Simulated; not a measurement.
# What HF and r²SCAN cost for CH4AlGeN

CH4AlGeN (SMILES [AlH2][N]=[C]=[GeH2]) has 8 atoms, and is taken here as neutral and with spin multiplicity 1. A run at the r²SCAN-D4/def2-SVP level (98 basis functions) took 2.9 s, on 2 threads of an Intel Xeon at 2.5 GHz (Skylake/Cascade Lake). Every run below took under ten seconds.

Neighbour distances include: Ge–C 1.94 Å, Al–N 1.80 Å, C–N 1.19 Å, Ge–H 1.60 Å. Single points, run with an electronic-structure code. Hardware for each run: 2 threads of an Intel Xeon at 2.5 GHz (Skylake/Cascade Lake).
- r²SCAN-D4 (def2-SVP, 98 functions; no search from other starts): 2.9 s; energy −2414.15606 hartree, HOMO–LUMO gap 2.85 eV
- HF (STO-3G, 41 functions): 0.55 s; energy −2384.19120 hartree

No ratio is drawn from the two times, since the runs differ in settings.

The r²SCAN-D4/def2-SVP run was launched with `dft run input.yaml --threads 2 --pin off --max-ram 4350MiB --events-out events.jsonl --progress --plain --runs-dir runs`.

Each time is the wall time of a single run on a shared host, where other jobs can slow it. The times of the program are those of a development build of December 2026. Unless noted, its times include a search for a lower state from other starts. Results belong to these settings; their convergence is not shown here.
